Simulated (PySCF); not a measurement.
# Timings for C4H9ClGe: CAM-B3LYP and PBE0

C4H9ClGe (SMILES C=[CH][GeH]([CH3])[CH2]Cl) has 15 atoms, and is taken here as neutral and with spin multiplicity 1. A TDDFT calculation at the PBE0/def2-SVPD level (217 basis functions) took 86 s in PySCF, on 1 thread of an Intel Xeon at 2.7 GHz.

Neighbour distances include: Ge–C 1.94 to 1.97 Å, C–Cl 1.79 Å, C–C 1.34 Å, Ge–H 1.54 Å. TDDFT calculation with polarisability, run with PySCF 2.14.0 (with in-house routines). Settings: def2-SVPD (217 functions); density fitting; continuum solvent, water. CAM-B3LYP (6 singlets) took 45 s on 1 thread of an Arm Neoverse V1. Result: lowest singlet excitation 6.53 eV, HOMO–LUMO gap 9.76 eV.

Another geometry was used too. Neighbour distances include: Ge–C 1.96 to 2.00 Å, C–Cl 1.78 Å, C–C 1.32 Å, Ge–H 1.51 Å. TDDFT calculation with polarisability and fields on a grid, computed with PySCF 2.14.0 (with in-house routines). Settings: def2-SVPD (217 functions); density fitting. PBE0 (6 singlets and 2 triplets) took 86 s on 1 thread of an Intel Xeon at 2.7 GHz. Result: lowest singlet excitation 6.32 eV, HOMO–LUMO gap 7.30 eV.

Times are wall-clock times, each measured once on a shared host, where other jobs can slow it. The results hold for the settings shown, and need not be converged.
